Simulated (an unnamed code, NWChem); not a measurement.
# BiH3 at 13 levels of theory: results, times and hardware

BiH3 has 4 atoms, and is taken here as neutral and with spin multiplicity 1. A run at the CCSD(T)/def2-TZVPP level (92 basis functions) finished in 1.1 s in the unnamed code, on 4 threads of an Arm Neoverse V1, building on an earlier run.

Neighbour distances: Bi–H 1.81 Å. Single points, computed with the unnamed code. Settings: no search from other starts; core potential; started from an earlier run. Each one ran with 4 threads of an Arm Neoverse V1.

| Method | Basis | Energy (hartree) | Correlation energy (hartree) | HOMO–LUMO gap (eV) | Wall time | Notes |
| --- | --- | --- | --- | --- | --- | --- |
| LDA | def2-TZVP (68 functions) | −216.09009 | – | 5.79 | 0.25 s |  |
| PBE-D4 | def2-TZVP (68 functions) | −216.42509 | – | 5.80 | 0.30 s |  |
| r²SCAN-D4 | def2-TZVP (68 functions) | −216.50011 | – | 6.33 | 0.75 s |  |
| CAM-B3LYP-D4 | def2-TZVP (68 functions) | −216.37485 | – | 9.69 | 0.45 s |  |
| r²SCAN0-D4 | def2-TZVP (68 functions) | −216.44085 | – | 7.90 | 0.85 s |  |
| ωB97M-V | def2-TZVP (68 functions) | −216.31549 | – | 11.25 | 1.1 s |  |
| B2PLYP | def2-TZVP (68 functions) | −216.16281 | – | – | 0.60 s | 4 frozen orbitals |
| MP2 | def2-TZVP (68 functions) | −215.70816 | −0.44556 | – | 0.30 s | 4 frozen orbitals |
| RPA@PBE | def2-TZVP (68 functions) | −215.85418 | −0.61352 | – | 0.65 s | 4 frozen orbitals |
| CCSD(T) | def2-TZVPP (92 functions) | −215.72238 | −0.45923 | – | 1.1 s | 4 frozen orbitals |

No ratio to PBE-D4/def2-TZVP is drawn for the higher levels, because of different settings or a start from an earlier run.

Another geometry was used too. Neighbour distances: Bi–H 1.77 Å. Single points, run with NWChem 7.3.0. Settings: core potential. Hardware for each run: 1 thread of an Intel Xeon 6975P-C (Granite Rapids).

| Method | Basis | Energy (hartree) | Correlation energy (hartree) | HOMO–LUMO gap (eV) | Dipole (D) | Notes |
| --- | --- | --- | --- | --- | --- | --- |
| BLYP | def2-SVP (41 functions) | −216.35192 | – | 5.93 | 1.01 | also forces |
| HF | def2-SVP (41 functions) | −215.25203 | – | 12.90 | 1.16 | also forces |
| PBE0 | def2-SVP (41 functions) | −216.38839 | – | 7.78 | 0.95 | also forces |
| B2PLYP | def2-TZVP (68 functions) | −216.16280 | – | – | – | 4 frozen orbitals |
| MP2 | def2-TZVP (68 functions) | −215.70907 | −0.44631 | – | – | 4 frozen orbitals; also forces |

With matching settings and hardware, PBE0/def2-SVP took about as long as BLYP/def2-SVP. No ratio to BLYP/def2-SVP is drawn for B2PLYP/def2-TZVP or MP2/def2-TZVP, since the runs differ in settings.

The CCSD(T)/def2-TZVPP run was launched with `dft run in.yaml --threads 4 --pin off --events-out ev --progress --plain --max-ram 3916MiB`.

Each time is the wall time of a single run on a shared host, where other jobs can slow it. The times of the unnamed code are those of a development build of December 2026. The results hold for the settings shown, and need not be converged.
